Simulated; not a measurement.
The cost of calculations on Cd13Te12Cl2

Cd13Te12Cl2 has 27 atoms, and is taken here as neutral and with spin multiplicity 3, which need not be its ground state. A run at the PBE0-D4/def2-TZVP level (1194 basis functions) finished in 73 s, on one NVIDIA H100 GPU and 11 threads of an AMD EPYC 7R13 (Zen 3). Every run below took under five minutes.

Neighbour distances: Cd–Te 2.67 to 3.02 Å, Cd–Cd 3.39 to 3.46 Å, Cd–Cl 2.55 Å. Single points, computed with an electronic-structure code. Settings: def2-TZVP (1194 functions); unrestricted; no search from other starts; density fitting; core potential. Each one ran with one NVIDIA H100 GPU and 11 threads of an AMD EPYC 7R13 (Zen 3).

Method   Energy (hartree)  Wall time  Notes
PBE-D4   −6318.69308       18 s       started from an earlier run
PBE0-D4  −6318.84361       73 s

No cost ratio is given, since the runs differ in settings.

The PBE0-D4 run was launched with:
    dft run in.yaml --threads 11 --pin off --events-out ev --progress --plain --max-ram 174080MiB --backend cuda --devices 0, --max-vram 75GiB

Each time is the wall time of a single run on a host shared with other jobs, which makes it rough. The times of the program are those of a development build of December 2026. Results belong to these settings; their convergence is not shown here.
